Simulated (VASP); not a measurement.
Timings for Nb2WS2: PBE and r²SCAN

The system is a crystal of composition Nb2WS2. A run at the r²SCAN level (10 atoms, 6×6×10 k mesh) finished in 35 min in VASP, with 1 MPI rank on an AMD EPYC (Zen 5).

Cell: 10 atoms, space group P4/mbm, edges of 6.739, 6.739 and 3.300 Å, angles of 90°, 14.99 Å³ per atom. Single points with forces and stress, computed with VASP 6.6.1. Settings: a 6×6×10 k mesh; no spin polarisation. Each one ran with 1 MPI rank on an AMD EPYC (Zen 5).

Method  Basis                         Gap (eV)  Pressure (GPa)  Largest force (eV/Å)  Wall time  Notes
PBE     PAW (Nb_sv, S, W_sv), 500 eV  none      −0.2            0.018                 7.1 min
r²SCAN  PAW (Nb_sv, S, W_sv), 550 eV  none      −1.6            0.155                 35 min     also fields on a grid

No ratio is drawn from the two times, since the runs differ in settings. The time of r²SCAN includes a first step with PBE, which took 8.8 min.

Each step of the r²SCAN run was launched with:
    mpirun -np 1 vasp_std > vasp.out

Each time is the wall time of a single run on a shared host, where other jobs can slow it. Results belong to these settings; their convergence is not shown here.
